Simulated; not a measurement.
# What PBE and CCSD(T) cost for Rb3H3

Rb3H3 has 6 atoms, and is taken here with a charge of −1 and with spin multiplicity 2. A run at the CCSD(T)/def2-TZVPD level (126 basis functions) finished in 50 s, on 4 threads of an Arm Neoverse V2, building on an earlier run.

Neighbour distances: Rb–Rb 3.96 to 5.32 Å, Rb–H 2.59 to 2.87 Å. Single points, run with an electronic-structure code. Settings: def2-TZVPD (126 functions); unrestricted; no search from other starts; core potential; started from an earlier run. Each one ran with 4 threads of an Arm Neoverse V2.
- LDA: 1.3 s; energy −73.71208 hartree
- PBE-D4 (also forces): 5.5 s; energy −74.03774 hartree
- r²SCAN-D4: 5.5 s; energy −74.07698 hartree
- PBE0-D4: 2.8 s; energy −74.03695 hartree
- r²SCANh-D4: 6.0 s; energy −74.05965 hartree
- CCSD(T) (no frozen orbitals): 50 s; energy −73.41056 hartree, correlation energy −0.32494 hartree

No ratio to PBE-D4 is drawn for the higher levels, since the runs differ in settings. The highest filled level lies above zero in at least one run, where the extra charge is then held only by the finite basis.

The CCSD(T) run was launched with `dft run in.yaml --threads 4 --pin off --events-out ev --progress --plain --max-ram 3916MiB`.

Each time is the wall time of a single run on a host shared with other jobs, which makes it rough. The times of the program are those of a development build of December 2026. Results belong to these settings; their convergence is not shown here.
